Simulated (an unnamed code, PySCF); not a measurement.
# Timings for C5H11B: r²SCAN, CCSD(T) and more

C5H11B (SMILES BC1CCC1C) has 17 atoms, and is taken here as neutral and with spin multiplicity 1. A run at the CCSD(T)/def2-SVP level (139 basis functions) needed 17 s in the unnamed code, on 2 threads of an Intel Xeon 6975P-C (Granite Rapids).

Neighbour distances: C–C 1.51 to 1.55 Å, B–C 1.55 Å, C–H 1.10 to 1.12 Å, B–H 1.21 Å. Single points, run with the unnamed code. Each run used 2 threads of an Intel Xeon 6975P-C (Granite Rapids).
- MP2 (def2-TZVPP, 340 functions; 6 frozen orbitals): 12 s; energy −221.41580 hartree, correlation energy −0.95969 hartree
- CCSD(T) (def2-SVP, 139 functions; 6 frozen orbitals): 17 s; energy −221.11306 hartree, correlation energy −0.89232 hartree

No cost ratio is given, since the runs differ in settings.

Another geometry was used too. Neighbour distances: C–C 1.52 to 1.55 Å, B–C 1.56 Å, C–H 1.09 to 1.10 Å, B–H 1.17 Å. NMR calculation, computed with PySCF 2.14.0 (with in-house routines). Settings: IGLO-II (198 functions); density fitting; mPW1PW91 on 1 thread of an Arm Neoverse V2. Result: mean C shielding 156.0 ppm, mean H shielding 29.21 ppm, HOMO–LUMO gap 6.77 eV.

Neighbour distances: C–C 1.52 to 1.55 Å, B–C 1.56 Å, C–H 1.09 to 1.10 Å, B–H 1.17 Å. Single point, computed with the unnamed code. Settings: def2-SVP (139 functions); no search from other starts. r²SCAN-D4 took 1.6 s on 2 threads of an Intel Xeon 6975P-C (Granite Rapids). Result: energy −221.63707 hartree, HOMO–LUMO gap 5.09 eV.

The CCSD(T)/def2-SVP run was launched with `dft run input.yaml --threads 2 --pin off --max-ram 5220MiB --events-out events.jsonl --progress --plain --runs-dir runs`.

Times are wall-clock times, each measured once on a host shared with other jobs, which makes it rough. The unnamed code was a development build of December 2026, and later builds may differ in speed. Unless noted, its times include a search for a lower state from other starts. Results belong to these settings; their convergence is not shown here.
